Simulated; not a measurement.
# Timings for MgNH2OBr: r²SCAN and PBE0

MgNH2OBr (SMILES [Br][Mg-]1[NH2+][O]1) has 6 atoms, and is taken here as neutral and with spin multiplicity 3, which need not be its ground state. A run at the PBE0/def2-TZVPD level (187 basis functions) needed 31 s, on 2 threads of an Arm Neoverse V2. Every run below took under a minute.

Neighbour distances include: Mg–Br 2.35 Å, Mg–O 1.88 Å, Mg–N 2.10 Å, N–O 1.46 Å. Single point, run with an electronic-structure code. Settings: def2-TZVPD (187 functions); unrestricted. PBE0 took 31 s on 2 threads of an Arm Neoverse V2. Result: energy −2904.82115 hartree.

Another geometry was used too. Neighbour distances include: Mg–Br 2.34 Å, Mg–O 1.80 Å, Mg–N 2.62 Å, N–O 1.42 Å. Single point, computed with an electronic-structure code. Settings: def2-SVP (88 functions); unrestricted; no search from other starts. r²SCAN-D4 took 2.9 s on 2 threads of an Arm Neoverse V2. Result: energy −2904.77047 hartree.

The PBE0/def2-TZVPD run was launched with `dft run input.yaml --threads 2 --pin off --max-ram 4350MiB --events-out events.jsonl --progress --plain --runs-dir runs`.

Times are wall-clock times, each measured once on a shared host, where other jobs can slow it. The times of the program are those of a development build of December 2026. Unless noted, its times include a search for a lower state from other starts. Results belong to these settings; their convergence is not shown here.
